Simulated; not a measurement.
# UAsSe: results and run times by method

The system is a crystal of composition UAsSe. A run at the HSE06 level (6 atoms, 4×4×2 k mesh) needed 6.0 min, on 2 threads of an Arm Neoverse N1. Every run below took under ten minutes.

Cell: 6 atoms, space group P4/nmm, edges of 3.981, 3.981 and 8.371 Å, angles of 90°, 22.11 Å³ per atom. Single points with forces and stress, computed with an electronic-structure code. Settings: spin-polarised.

| Method | Basis | k mesh | Gap (eV) | Pressure (GPa) | Largest force (eV/Å) | Net moment (μB) | Wall time | Hardware | Notes |
| --- | --- | --- | --- | --- | --- | --- | --- | --- | --- |
| PBE | PAW, 420 eV | 7×7×4 | none | 0.7 | 0.281 | 4.88 | 34 s | 2 threads, Arm Neoverse V1 |  |
| r²SCAN+rVV10 | PAW, 500 eV | 7×7×4 | none | 2.8 | 0.283 | 5.27 | 2.1 min | 2 threads, Arm Neoverse V1 | also fields on a grid |
| HSE06 | PAW, 420 eV | 4×4×2 | none | 3.6 | 0.345 | 5.45 | 6.0 min | 2 threads, Arm Neoverse N1 |  |

No ratio to PBE is drawn for r²SCAN+rVV10 or HSE06, since the runs differ in hardware or settings.

The HSE06 run was launched with `dft run input.yaml --threads 2 --pin off --max-ram 5632MiB --backend cpu --events-out ev --progress --plain --runs-dir out`.

Each time is the wall time of a single run on a shared host, where other jobs can slow it. The program was a development build of December 2026, and later builds may differ in speed. With spin, its times can include a search for a lower state. Some runs may not have reached the lowest state. The results hold for the settings shown, and need not be converged.
